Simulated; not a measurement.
# ZnSi17N23: results and run times by method

The system is a supercell of composition ZnSi17N23 with a charge of −1 per cell. A run at the HSE06 level (41 atoms, 1×1×1 shifted k mesh) finished in 15 s, on 8 threads of an Intel Xeon Platinum 8488C (Sapphire Rapids), building on an earlier run. Every run below took under a minute.

Cell: 41 atoms, edges of 7.663, 7.663 and 8.778 Å, angles of 90°, 90° and 120°, 10.89 Å³ per atom. Single points with forces, run with an electronic-structure code. Settings: no spin polarisation. Each run used 8 threads of an Intel Xeon Platinum 8488C (Sapphire Rapids).

| Method | Basis | k mesh | Gap (eV) | Largest force (eV/Å) | Wall time | Notes |
| --- | --- | --- | --- | --- | --- | --- |
| PBE | PAW (an earlier set), 420 eV | 2×2×2 shifted | 2.73 | 0.396 | 4.6 s | started from an earlier run; also populations and analysis of states |
| r²SCAN | PAW (an earlier set), 500 eV | 1×1×1 shifted | 3.21 | 0.292 | 3.5 s |  |
| HSE06 | PAW (an earlier set), 420 eV | 1×1×1 shifted | 4.12 | 0.396 | 15 s | started from an earlier run; also populations and analysis of states |

No ratio to PBE is drawn for r²SCAN or HSE06, since the runs differ in settings.

The HSE06 run was launched with `dft run input.yaml --threads 8 --pin off --max-ram 19783MiB --backend cpu --events-out ev --progress --plain --runs-dir out`.

Times are wall-clock times, each measured once on a shared host, where other jobs can slow it. The program was a development build of December 2026, and later builds may differ in speed. Gaps lie between the cell's highest filled and lowest empty level on the k mesh. The 1×1×1 mesh is coarse, and a denser one would cost more. The results hold for the settings shown, and need not be converged.
